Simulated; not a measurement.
# How long does HSE06 take for Sc5Al11N16?

The system is a periodic cell of composition Sc5Al11N16. A run at the HSE06 level (96 atoms, 1×1×1 k mesh) finished in 5.5 min, on 7 threads of an Arm Neoverse V2.

Starting cell: 96 atoms, space group P1, edges of 9.879, 11.407 and 9.638 Å, angles of 90°, 11.31 Å³ per atom. Relaxation of the atoms and part of the cell, computed with an electronic-structure code. Further output: populations. Settings: plane waves to 420 eV with PAW; a 1×1×1 shifted k mesh; no spin polarisation. PBEsol took 76 s on 7 threads of an Arm Neoverse V2. Result: relaxed volume 11.45 Å³/atom, gap 3.71 eV.

Another cell: 96 atoms, space group P1, edges of 9.740, 11.321 and 9.973 Å, angles of 90°, 11.45 Å³ per atom. Single point with forces, populations and analysis of states, computed with an electronic-structure code. Settings: plane waves to 420 eV with PAW; a 1×1×1 k mesh; no spin polarisation. HSE06 took 5.5 min on 7 threads of an Arm Neoverse V2. Result: gap 4.80 eV, largest force 0.340 eV/Å.

Times are wall-clock times, each measured once on a shared host, where other jobs can slow it. The times of the program are those of a development build of December 2026. Gaps are read on the k mesh, which can miss the band edges. Results belong to these settings; their convergence is not shown here.
